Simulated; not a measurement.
# What PBE and HSE06 cost for Hf3N4

The system is a crystal of composition Hf3N4. A run at the HSE06 level (7 atoms, 6×6×6 k mesh) took 10 min, on 4 threads of an AMD EPYC (Zen 3).

Cell: 7 atoms, space group R-3m, edges of 8.639 Å, angles of 22.7°, 12.00 Å³ per atom. Single points with forces, stress and bands on a path, computed with an electronic-structure code. Settings: no spin polarisation. Each run used 4 threads of an AMD EPYC (Zen 3).

| Method | Basis | k mesh | Gap (eV) | Pressure (GPa) | Largest force (eV/Å) | Wall time | Notes |
| --- | --- | --- | --- | --- | --- | --- | --- |
| PBE | PAW, 420 eV | 8×8×8 | 1.13 | 4.0 | 0.268 | 14 s | also fields on a grid |
| r²SCAN | PAW, 500 eV | 8×8×8 | 1.45 | 0.0 | 0.002 | 18 s |  |
| HSE06 | PAW, 420 eV | 6×6×6 | 2.00 | −0.3 | 0.094 | 10 min |  |
| PBE0 | PAW, 420 eV | 6×6×6 | 2.69 | −0.1 | 0.101 | 9.5 min | also fields on a grid |

No ratio to PBE is drawn for r²SCAN, HSE06 or PBE0, since the runs differ in settings.

Starting cell: 7 atoms, space group R-3m, edges of 8.639 Å, angles of 22.8°, 12.10 Å³ per atom. Relaxations of cell and atoms, computed with an electronic-structure code. Settings: a 12×12×12 k mesh; no spin polarisation. Each one ran with 2 threads of an Intel Xeon at 2.5 GHz (Skylake/Cascade Lake).

| Method | Basis | Relaxed volume (Å³/atom) | Gap (eV) | Wall time |
| --- | --- | --- | --- | --- |
| PBE | PAW, 420 eV | 12.18 | 1.09 | 9.5 min |
| r²SCAN | PAW, 500 eV | 12.00 | 1.45 | 11 min |

No cost ratio is given, since the runs differ in settings.

The HSE06 run was launched with `dft run input.yaml --threads 4 --pin off --max-ram 5529MiB --backend cpu --events-out ev --progress --plain --runs-dir out`.

Times are wall-clock times, each measured once on a shared host, where other jobs can slow it. The program was a development build of December 2026, and later builds may differ in speed. Gaps are read on the k mesh, which can miss the band edges. Results belong to these settings; their convergence is not shown here.
